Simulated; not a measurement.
# Timings for Be3O4: PBE, CCSD(T) and more

Be3O4 has 7 atoms, and is taken here with a charge of −1 and with spin multiplicity 4, which need not be its ground state. A run at the CCSD(T)/def2-SVPD level (128 basis functions) needed 1.8 min, on 4 threads of an Arm Neoverse V2, building on an earlier run. Every run below took under five minutes.

Neighbour distances: Be–O 1.47 to 1.60 Å, Be–Be 2.25 to 2.27 Å. Single points, run with an electronic-structure code. Settings: unrestricted; no search from other starts. Each one ran with 4 threads of an Arm Neoverse V2.

| Method | Basis | Energy (hartree) | Correlation energy (hartree) | Wall time | Notes |
| --- | --- | --- | --- | --- | --- |
| PBE-D4 | def2-TZVPD (226 functions) | −345.11097 | – | 9.5 s | started from an earlier run |
| r²SCAN-D4 | def2-TZVPD (226 functions) | −345.34362 | – | 19 s | started from an earlier run |
| HF | STO-3G (35 functions) | −338.92873 | – | 0.35 s |  |
| B3LYP-D4 | def2-TZVPD (226 functions) | −345.53924 | – | 14 s | started from an earlier run |
| HSE06-D4 | def2-TZVPD (226 functions) | −345.08616 | – | 12 s | started from an earlier run |
| PBE0-D4 | def2-TZVPD (226 functions) | −345.10341 | – | 14 s | started from an earlier run |
| MP2 | def2-TZVPD (226 functions) | −344.82772 | −1.07073 | 6.5 s | 4 frozen orbitals; started from an earlier run |
| CCSD(T) | def2-SVPD (128 functions) | −344.20226 | −0.85639 | 1.8 min | 4 frozen orbitals; started from an earlier run |

No ratio to PBE-D4/def2-TZVPD is drawn for the higher levels, because of different settings or a start from an earlier run. The highest filled level lies above zero in at least one run, where the extra charge is then held only by the finite basis.

The CCSD(T)/def2-SVPD run was launched with `dft run in.yaml --threads 4 --pin off --events-out ev --progress --plain --max-ram 4787MiB`.

Each time is the wall time of a single run on a host shared with other jobs, which makes it rough. The times of the program are those of a development build of December 2026. The results hold for the settings shown, and need not be converged.
